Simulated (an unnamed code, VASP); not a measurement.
# CdZnO2 at 5 levels of theory: results, times and hardware

The system is a crystal of composition CdZnO2. A run at the HSE06 level (4 atoms, 6×6×4 k mesh) needed 54 s in the unnamed code, on one NVIDIA H100 GPU and 2 threads of an AMD EPYC 7R13 (Zen 3).

Cell: 4 atoms, space group P3m1, edges of 3.446, 3.446 and 5.705 Å, angles of 90°, 90° and 120°, 14.67 Å³ per atom. Single points with forces and stress, computed with the unnamed code. Settings: no spin polarisation.

| Method | Basis | k mesh | Gap (eV) | Pressure (GPa) | Largest force (eV/Å) | Wall time | Hardware | Notes |
| --- | --- | --- | --- | --- | --- | --- | --- | --- |
| PBE | PAW, 420 eV | 6×6×4 | none | −1.3 | 0.066 | 3.6 s | 1 thread, Intel Xeon Platinum 8259CL (Cascade Lake) |  |
| r²SCAN | PAW, 500 eV | 8×8×4 | 0.40 | −5.9 | 0.164 | 30 s | 1 thread, Intel Xeon at 2.3 GHz | also bands on a path, fields on a grid and band characters |
| HSE06 | PAW, 420 eV | 6×6×4 | 1.43 | −5.1 | 0.214 | 54 s | 1 × NVIDIA H100 + 2 threads, AMD EPYC 7R13 (Zen 3) | also bands on a path |
| PBE0 | PAW, 420 eV | 6×6×4 | 2.09 | −5.3 | 0.211 | 29 s | 1 × NVIDIA H100 + 2 threads, AMD EPYC 7R13 (Zen 3) |  |

No ratio to PBE is drawn for r²SCAN, HSE06 or PBE0, since the runs differ in hardware and settings. HSE06 gives a gap of 1.43 eV where PBE gives none.

The cell is the same as above. Single points with forces and stress, computed with VASP 6.6.1. Settings: no spin polarisation.

| Method | Basis | k mesh | Gap (eV) | Pressure (GPa) | Largest force (eV/Å) | Hardware |
| --- | --- | --- | --- | --- | --- | --- |
| PBE | PAW (Cd, O, Zn), 520 eV | 9×9×5 | 0.02 | −0.3 | 0.045 | 1 MPI rank, AMD EPYC 7R13 (Zen 3) |
| r²SCAN | PAW (Cd, O, Zn), 660 eV | 6×6×3 | 0.38 | −5.0 | 0.169 | 1 MPI rank, Intel Xeon Platinum 8481C (Sapphire Rapids) |
| r²SCANh | PAW (Cd, O, Zn), 580 eV | 6×6×2 | 1.15 | −5.9 | 0.199 | 1 MPI rank, Intel Xeon |

The starting cell is the same as above. Relaxations of cell and atoms, computed with the unnamed code. Settings: plane waves to 420 eV with PAW; no spin polarisation.

| Method | k mesh | Relaxed volume (Å³/atom) | Gap (eV) | Wall time | Hardware |
| --- | --- | --- | --- | --- | --- |
| PBE | 12×12×8 | 14.50 | none | 77 s | 1 thread, Intel Xeon 6975P-C (Granite Rapids) |
| PBE0 | 6×6×4 | 14.02 | 2.18 | 2.2 min | 1 × NVIDIA H100 + 2 threads, AMD EPYC 7R13 (Zen 3) |

No ratio is drawn from the two times, since the runs differ in hardware and settings.

Starting cell: 8 atoms, space group P3m1, edges of 3.455, 3.455 and 11.065 Å, angles of 90°, 90° and 120°, 14.30 Å³ per atom. Relaxations of cell and atoms, computed with the unnamed code. Settings: a 6×6×2 k mesh; no spin polarisation. Hardware for each run: 4 threads of an Arm Neoverse V1.

| Method | Basis | Relaxed volume (Å³/atom) | Gap (eV) | Wall time |
| --- | --- | --- | --- | --- |
| PBE | PAW (an earlier set), 420 eV | 14.49 | none | 15 s |
| r²SCAN | PAW (an earlier set), 500 eV | 13.94 | 0.27 | 46 s |

No cost ratio is given, since the runs differ in settings.

The r²SCAN (unnamed code, relaxation) run was launched with `dft run input.yaml --threads 4 --pin off --max-ram 12288MiB --backend cpu --events-out ev --progress --plain --runs-dir out`.

Each time is the wall time of a single run on a shared host, where other jobs can slow it. Other jobs may have used the GPU too. The unnamed code was a development build of December 2026, and later builds may differ in speed. Gaps are read on the k mesh, which can miss the band edges. Results belong to these settings; their convergence is not shown here.
